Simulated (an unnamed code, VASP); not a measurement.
# How long does G₀W₀@PBE take for Rb3P?

The system is a crystal of composition Rb3P. A run at the G₀W₀@PBE level (4 atoms, 4×4×4 k mesh) needed 58 s in the unnamed code, on 2 threads of an Arm Neoverse V1.

Cell: 4 atoms, space group Fm-3m, edges of 5.861 Å, angles of 60°, 35.59 Å³ per atom. Single points, computed with the unnamed code. Settings: no spin polarisation.

| Method | Basis | k mesh | Gap (eV) | Pressure (GPa) | Wall time | Hardware | Notes |
| --- | --- | --- | --- | --- | --- | --- | --- |
| PBE | PAW, 420 eV | 6×6×6 | 0.59 | 0.8 | 2.1 s | 4 threads, Arm Neoverse N1 | also forces, stress and bands on a path |
| r²SCAN | PAW, 500 eV | 4×4×4 | 1.10 | 0.0 | 1.8 s | 4 threads, Arm Neoverse V1 | also forces and stress |
| HSE06 | PAW, 420 eV | 4×4×4 | 1.24 | 0.3 | 31 s | 4 threads, Intel Xeon Platinum 8488C (Sapphire Rapids) | also forces, stress, bands on a path and fields on a grid |
| PBE0 | PAW, 420 eV | 4×4×4 | 1.86 | 0.2 | 26 s | 2 threads, AMD EPYC 9R45 (Zen 5) | also forces, stress and bands on a path |
| G₀W₀@PBE | PAW, 420 eV | 4×4×4 | 1.19 | – | 58 s | 2 threads, Arm Neoverse V1 | 231 empty bands; screening to 80 eV; contour deformation |

No ratio to PBE is drawn for the higher levels, since the runs differ in hardware and settings. The 1.19 eV of G₀W₀@PBE is a quasiparticle gap; its starting point has 0.59 eV.

The cell is the same as above. Single points, computed with VASP 6.6.1. Settings: no spin polarisation. Hardware for each run: 1 MPI rank on an Intel Xeon Platinum 8375C (Ice Lake).

| Method | Basis | k mesh | Gap (eV) | Pressure (GPa) | Notes |
| --- | --- | --- | --- | --- | --- |
| PBE | PAW (P, Rb_sv), 500 eV | 4×4×4 | 0.59 | 0.8 |  |
| r²SCAN | PAW (P, Rb_sv), 550 eV | 6×6×6 | 1.11 | 0.1 |  |
| HSE06 | PAW (P, Rb_sv), 400 eV | 4×4×4 | 1.24 | 0.3 | also fields on a grid |

The starting cell is the same as above. Relaxation of cell and atoms, computed with the unnamed code. Settings: plane waves to 420 eV with PAW; a 4×4×4 k mesh; no spin polarisation. HSE06 took 43 s on 2 threads of an AMD EPYC 9R45 (Zen 5). Result: relaxed volume 36.20 Å³/atom, gap 1.17 eV.

Starting cell: 4 atoms, space group Fm-3m, edges of 5.965 Å, angles of 60°, 37.52 Å³ per atom. Relaxations of cell and atoms, run with the unnamed code. Settings: a 6×6×6 k mesh; no spin polarisation. Each run used 2 threads of an AMD EPYC 9R45 (Zen 5).

| Method | Basis | Relaxed volume (Å³/atom) | Gap (eV) | Wall time | Notes |
| --- | --- | --- | --- | --- | --- |
| PBEsol | PAW, 420 eV | 34.66 | 0.59 | 1.9 s |  |
| r²SCAN | PAW, 500 eV | 35.59 | 1.10 | 5.1 s | also fields on a grid |

No ratio is drawn from the two times, since the runs differ in settings.

The G₀W₀@PBE run was launched with `dft run input.yaml --threads 2 --pin off --max-ram 3686MiB --backend cpu --events-out ev --progress --plain --runs-dir out`.

Times are wall-clock times, each measured once on a shared host, where other jobs can slow it. The times of the unnamed code are those of a development build of December 2026. Gaps are read on the k mesh, which can miss the band edges. Results belong to these settings; their convergence is not shown here.
